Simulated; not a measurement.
# Timings for GeSi2H7F: HF and r²SCAN

GeSi2H7F (SMILES F[SiH3].[SiH2]=[GeH2]) has 11 atoms, and is taken here as neutral and with spin multiplicity 1. A run at the r²SCAN-D4/def2-SVP level (117 basis functions) took 1.1 s, on 2 threads of an Intel Xeon 6975P-C (Granite Rapids). Every run below took under ten seconds.

Neighbour distances: Ge–Si 2.33 Å, Si–F 1.62 Å, Ge–H 1.61 to 1.62 Å, Si–H 1.45 to 1.48 Å. No bond of normal length joins SiH3F and GeSiH4, which come within 3.00 Å. Single points, run with an electronic-structure code. Each run used 2 threads of an Intel Xeon 6975P-C (Granite Rapids).
- r²SCAN-D4 (def2-SVP, 117 functions; no search from other starts): 1.1 s; energy −2759.36405 hartree, HOMO–LUMO gap 2.33 eV
- HF (STO-3G, 48 functions): 0.18 s; energy −2724.93780 hartree

No ratio is drawn from the two times, since the runs differ in settings.

The r²SCAN-D4/def2-SVP run was launched with `dft run input.yaml --threads 2 --pin off --max-ram 4350MiB --events-out events.jsonl --progress --plain --runs-dir runs`.

Each time is the wall time of a single run on a shared host, where other jobs can slow it. The program was a development build of December 2026, and later builds may differ in speed. Unless noted, its times include a search for a lower state from other starts. The results hold for the settings shown, and need not be converged.
